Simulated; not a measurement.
# C2H5AlClF: results and run times by method

C2H5AlClF has 10 atoms, and is taken here as neutral and with spin multiplicity 1. A run at the CCSD(T)/def2-TZVPP level (247 basis functions) needed 2.2 min, on 4 threads of an Arm Neoverse V2.

Neighbour distances include: C–Cl 1.71 Å, Al–F 1.67 Å, C–C 1.34 Å, Al–H 1.58 Å. No bond of normal length joins AlH2F and C2H3Cl, which come within 2.51 Å. Single points, computed with an electronic-structure code. Each run used 4 threads of an Arm Neoverse V2.

| Method | Basis | Energy (hartree) | Correlation energy (hartree) | HOMO–LUMO gap (eV) | Dipole (D) | Wall time | Notes |
| --- | --- | --- | --- | --- | --- | --- | --- |
| PBE-D4 | def2-TZVPP (247 functions) | −881.30259 | – | 4.25 | 2.55 | 2.6 s | also forces |
| r²SCAN-D4 | def2-TZVPP (247 functions) | −881.68255 | – | 4.71 | 2.61 | 5.5 s | also forces |
| B3LYP-D4 | def2-TZVPP (247 functions) | −881.88615 | – | 6.10 | 2.61 | 5.0 s | also forces |
| PBE0-D4 | def2-TZVPP (247 functions) | −881.37146 | – | 6.48 | – | 3.1 s |  |
| ωB97X-V | def2-TZVPP (247 functions) | −881.66234 | – | 11.12 | – | 8.0 s |  |
| B2PLYP | def2-TZVPP (247 functions) | −881.45542 | – | – | – | 5.5 s | 13 frozen orbitals |
| MP2 | def2-QZVPP (461 functions) | −880.60122 | −0.93532 | – | – | 18 s | 13 frozen orbitals |
| CCSD(T) | def2-TZVPP (247 functions) | −880.58089 | −0.94372 | – | – | 2.2 min | 13 frozen orbitals |

With matching settings and hardware, r²SCAN-D4/def2-TZVPP took about 2.2 times as long as PBE-D4/def2-TZVPP, and B3LYP-D4/def2-TZVPP about 2.0 times. No ratio to PBE-D4/def2-TZVPP is drawn for the other higher levels, since the runs differ in settings.

The CCSD(T)/def2-TZVPP run was launched with `dft run in.yaml --threads 4 --pin off --events-out ev --progress --plain --max-ram 10444MiB`.

Each time is the wall time of a single run on a shared host, where other jobs can slow it. The program was a development build of December 2026, and later builds may differ in speed. Unless noted, its times include a search for a lower state from other starts. Results belong to these settings; their convergence is not shown here.
